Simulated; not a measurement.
# Sr2Rh5B4 at 2 levels of theory: results, times and hardware

The system is a crystal of composition Sr2Rh5B4. A relaxation of cell and atoms at the r²SCAN level (11 atoms, 5×5×5 k mesh) finished in 52 s, on 4 threads of an Intel Xeon 6975P-C (Granite Rapids).

Starting cell: 11 atoms, space group Fmmm, edges of 7.669, 6.438 and 5.718 Å, angles of 78°, 55.2° and 46.8°, 14.64 Å³ per atom. Relaxation of cell and atoms, computed with an electronic-structure code. Settings: plane waves to 500 eV with PAW (an earlier set); a 5×5×5 k mesh; no spin polarisation. r²SCAN took 52 s on 4 threads of an Intel Xeon 6975P-C (Granite Rapids). Result: relaxed volume 14.27 Å³/atom, no gap.

Starting cell: 11 atoms, space group Fmmm, edges of 7.556, 6.276 and 5.751 Å, angles of 77.7°, 54.2° and 48°, 14.29 Å³ per atom. Relaxation of cell and atoms, run with an electronic-structure code. Settings: plane waves to 420 eV with PAW; an 8×8×8 k mesh; no spin polarisation. PBE took 5.8 min on 1 thread of an Arm Neoverse V1. Result: relaxed volume 14.48 Å³/atom, no gap.

The r²SCAN run was launched with `dft run input.yaml --threads 4 --pin off --max-ram 10240MiB --backend cpu --events-out ev --progress --plain --runs-dir out`.

Each time is the wall time of a single run on a shared host, where other jobs can slow it. The times of the program are those of a development build of December 2026. The results hold for the settings shown, and need not be converged.
